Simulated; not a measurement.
# What PBE and CCSD(T) cost for Si4H10Cl2

Si4H10Cl2 has 16 atoms, and is taken here as neutral and with spin multiplicity 1. A run at the CCSD(T)/def2-TZVPP level (392 basis functions) needed 10 s, on one NVIDIA H100 GPU and 4 threads of an AMD EPYC 7R13 (Zen 3). Every run below took under a minute.

Neighbour distances: Si–Cl 2.09 Å, Si–Si 2.34 to 2.35 Å, Cl–H 1.28 Å, Si–H 1.49 to 1.50 Å. No bond of normal length joins Si4H9Cl and HCl, which come within 2.00 Å. The geometry need not be a minimum. Single points, run with an electronic-structure code.

| Method | Basis | Energy (hartree) | Correlation energy (hartree) | HOMO–LUMO gap (eV) | Wall time | Hardware | Notes |
| --- | --- | --- | --- | --- | --- | --- | --- |
| BLYP-D4 | def2-TZVPP (392 functions) | −2084.48469 | – | – | 3.6 s | 1 × NVIDIA H100 + 4 threads, AMD EPYC 7R13 (Zen 3) |  |
| PBE-D4 | def2-TZVPP (392 functions) | −2083.51486 | – | – | 3.2 s | 1 × NVIDIA H100 + 4 threads, AMD EPYC 7R13 (Zen 3) |  |
| B97M-V | def2-TZVPP (392 functions) | −2083.96495 | – | – | 4.9 s | 1 × NVIDIA H100 + 4 threads, AMD EPYC 7R13 (Zen 3) |  |
| r²SCAN-D4 | def2-TZVPP (392 functions) | −2084.32650 | – | – | 3.7 s | 1 × NVIDIA H100 + 4 threads, AMD EPYC 7R13 (Zen 3) |  |
| HF | STO-3G (64 functions) | −2057.45955 | – | – | 0.25 s | 4 threads, AMD EPYC 7R13 (Zen 3) |  |
| B3LYP-D4 | def2-TZVPP (392 functions) | −2084.64533 | – | – | 3.4 s | 1 × NVIDIA H100 + 4 threads, AMD EPYC 7R13 (Zen 3) |  |
| PBE0-D4 | def2-TZVPP (392 functions) | −2083.71186 | – | 6.60 | 4.1 s | 1 × NVIDIA H100 + 4 threads, AMD EPYC 7R13 (Zen 3) |  |
| ωB97M-V | def2-TZVPP (392 functions) | −2084.32931 | – | – | 3.9 s | 1 × NVIDIA H100 + 4 threads, AMD EPYC 7R13 (Zen 3) |  |
| PBE-QIDH | def2-TZVPP (392 functions) | −2083.18753 | – | – | 3.4 s | 1 × NVIDIA H100 + 4 threads, AMD EPYC 7R13 (Zen 3) | 30 frozen orbitals |
| MP2 | def2-QZVPP (720 functions) | −2081.70637 | −0.98436 | – | 4.7 s | 1 × NVIDIA H100 + 4 threads, AMD EPYC 7R13 (Zen 3) | 30 frozen orbitals |
| RPA@PBE | def2-TZVPP (392 functions) | −2082.24776 | −1.68120 | – | 3.5 s | 1 × NVIDIA H100 + 4 threads, AMD EPYC 7R13 (Zen 3) | 30 frozen orbitals |
| CCSD(T) | def2-TZVPP (392 functions) | −2081.72101 | −1.05991 | – | 10 s | 1 × NVIDIA H100 + 4 threads, AMD EPYC 7R13 (Zen 3) | 30 frozen orbitals |

No ratio to PBE-D4/def2-TZVPP is drawn for the higher levels, because of different settings or a GPU on a shared host.

The CCSD(T)/def2-TZVPP run was launched with `dft run in.yaml --threads 4 --pin off --events-out ev --progress --plain --max-ram 41984MiB --backend cuda --devices 0, --max-vram 37GiB`.

Times are wall-clock times, each measured once on a shared host, where other jobs can slow it. Other jobs may have used the GPU too. The program was a development build of December 2026, and later builds may differ in speed. Unless noted, its times include a search for a lower state from other starts. The results hold for the settings shown, and need not be converged.
